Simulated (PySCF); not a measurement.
# What ωB97X and PBE0 cost for CCl2F2Ga

CCl2F2Ga (SMILES FC(F)(Cl)Cl.[Ga+]) has 6 atoms, and is taken here with a charge of +1 and with spin multiplicity 1. An NMR calculation at the PBE0/pcSseg-1 level (140 basis functions) needed 12 s in PySCF, on 1 thread of an Arm Neoverse V1. Every run below took under a minute.

Neighbour distances: C–Cl 1.72 to 1.83 Å, C–F 1.30 to 1.35 Å. No bond of normal length joins CCl2F2 and Ga, which come within 2.70 Å. NMR calculation, run with PySCF 2.14.0 (with in-house routines). Settings: pcSseg-1 (140 functions); density fitting. PBE0 took 12 s on 1 thread of an Arm Neoverse V1. Result: mean C shielding 37.5 ppm, HOMO–LUMO gap 6.62 eV.

The geometry is the same as above. Single point, computed with PySCF 2.14.0 (with in-house routines). Settings: def2-TZVP (215 functions); density fitting. ωB97X-D3(BJ) took 15 s on 1 thread of an Arm Neoverse V1. Result: energy −3082.90700 hartree, HOMO–LUMO gap 10.95 eV.

Each time is the wall time of a single run on a shared host, where other jobs can slow it. Results belong to these settings; their convergence is not shown here.
